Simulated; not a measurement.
What PBE and B3LYP cost for PdTe

The system is a crystal of composition PdTe. A relaxation of cell and atoms at the B3LYP level (2 atoms, 4×4×4 k mesh) took 75 s, on 2 threads of an Arm Neoverse V1. Every run below took under five minutes.

Starting cell: 2 atoms, space group Fm-3m, edges of 4.313 Å, angles of 60°, 28.37 Å³ per atom. Relaxations of cell and atoms, run with an electronic-structure code. Settings: no spin polarisation.

Method  Basis        k mesh  Relaxed volume (Å³/atom)  Gap (eV)  Wall time  Hardware                                            Notes
PBE     PAW, 420 eV  8×8×8   21.97                     none      7.1 s      2 threads, Arm Neoverse V1                          also fields on a grid
r²SCAN  PAW, 500 eV  8×8×8   21.61                     none      17 s       2 threads, Arm Neoverse V2
HF      PAW, 420 eV  4×4×4   23.40                     none      70 s       1 × NVIDIA H100 + 2 threads, AMD EPYC 7R13 (Zen 3)
B3LYP   PAW, 420 eV  4×4×4   23.19                     none      75 s       2 threads, Arm Neoverse V1
HSE06   PAW, 420 eV  4×4×4   21.68                     none      85 s       1 × NVIDIA H100 + 2 threads, AMD EPYC 7R13 (Zen 3)
PBE0    PAW, 420 eV  4×4×4   21.55                     none      2.2 min    1 × NVIDIA H100 + 2 threads, AMD EPYC 7R13 (Zen 3)

No ratio to PBE is drawn for the higher levels, since the runs differ in hardware or settings.

The B3LYP run was launched with:
    dft run input.yaml --threads 2 --pin off --max-ram 5632MiB --backend cpu --events-out ev --progress --plain --runs-dir out

Each time is the wall time of a single run on a shared host, where other jobs can slow it. Other jobs may have used the GPU too. The program was a development build of December 2026, and later builds may differ in speed. Results belong to these settings; their convergence is not shown here.
